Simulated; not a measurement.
# How long does HSE06 take for K8Ta8O25?

The system is a supercell of composition K8Ta8O25 with a charge of +1 per cell. A run at the HSE06 level (41 atoms, 1×1×1 shifted k mesh) took 3.1 min, on 7 threads of an Arm Neoverse V2. Every run below took under five minutes.

Cell: 41 atoms, edges of 7.971 Å, angles of 90°, 12.35 Å³ per atom. Single points with forces, populations and analysis of states, computed with an electronic-structure code. Settings: a 1×1×1 shifted k mesh; spin-polarised; symmetry off.

| Method | Basis | Gap (eV) | Largest force (eV/Å) | Net moment (μB) | Wall time | Hardware |
| --- | --- | --- | --- | --- | --- | --- |
| PBE | PAW, 420 eV | 0.09 | 0.393 | 1.00 | 8.0 s | 1 × NVIDIA H100 + 2 threads, AMD EPYC 7R13 (Zen 3) |
| r²SCAN | PAW, 500 eV | 0.23 | 0.369 | 1.00 | 12 s | 1 × NVIDIA H100 + 2 threads, AMD EPYC 7R13 (Zen 3) |
| HSE06 | PAW, 420 eV | 1.10 | 0.812 | 1.00 | 3.1 min | 7 threads, Arm Neoverse V2 |

No ratio to PBE is drawn for r²SCAN or HSE06, since the runs differ in hardware or settings. From PBE to HSE06 the gap goes from 0.09 to 1.10 eV. At one k point in this cell, the results of HSE06 may be off.

The HSE06 run was launched with `dft run in.yaml --threads 7 --pin off --max-ram 13300MiB --runs-dir r --events-out ev --progress --plain`.

Each time is the wall time of a single run on a host shared with other jobs, which makes it rough. Other jobs may have used the GPU too. The program was a development build of December 2026, and later builds may differ in speed. With spin, its times can include a search for a lower state. Gaps lie between the cell's highest filled and lowest empty level on the k mesh. The 1×1×1 mesh is coarse, and a denser one would cost more. The results hold for the settings shown, and need not be converged.
